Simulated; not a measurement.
# What PBE and HSE06 cost for HfAl32O48Cl4

The system is a slab of composition HfAl32O48Cl4. A run at the HSE06-D3(BJ) level (85 atoms, 1×1×1 k mesh) finished in 7.7 s, on one NVIDIA H100 GPU and 4 threads of an AMD EPYC 7R13 (Zen 3). Every run below took under ten seconds.

Cell: 85 atoms, edges of 9.518, 9.518 and 23.672 Å, angles of 90°, 90° and 120°. Single points, run with an electronic-structure code. Settings: a 1×1×1 k mesh; no spin polarisation. Each one ran with one NVIDIA H100 GPU and 4 threads of an AMD EPYC 7R13 (Zen 3).

| Method | Basis | Gap (eV) | Largest force (eV/Å) | Wall time | Notes |
| --- | --- | --- | --- | --- | --- |
| PBE | PAW, 420 eV | 0.53 | 6.431 | 1.8 s | also forces |
| r²SCAN | PAW, 500 eV | 0.87 | 7.228 | 4.0 s | also forces |
| HSE06-D3(BJ) | PAW, 420 eV | 1.70 | – | 7.7 s |  |

No ratio to PBE is drawn for r²SCAN or HSE06-D3(BJ), since the runs differ in settings. From PBE to HSE06-D3(BJ) the gap goes from 0.53 to 1.70 eV. The forces show that the atoms are well away from equilibrium.

Each time is the wall time of a single run on a host shared with other jobs, which makes it rough. Other jobs may have used the GPU too. The times of the program are those of a development build of December 2026. Gaps lie between the cell's highest filled and lowest empty level on the k mesh. The 1×1×1 mesh is coarse, and a denser one would cost more. Results belong to these settings; their convergence is not shown here.
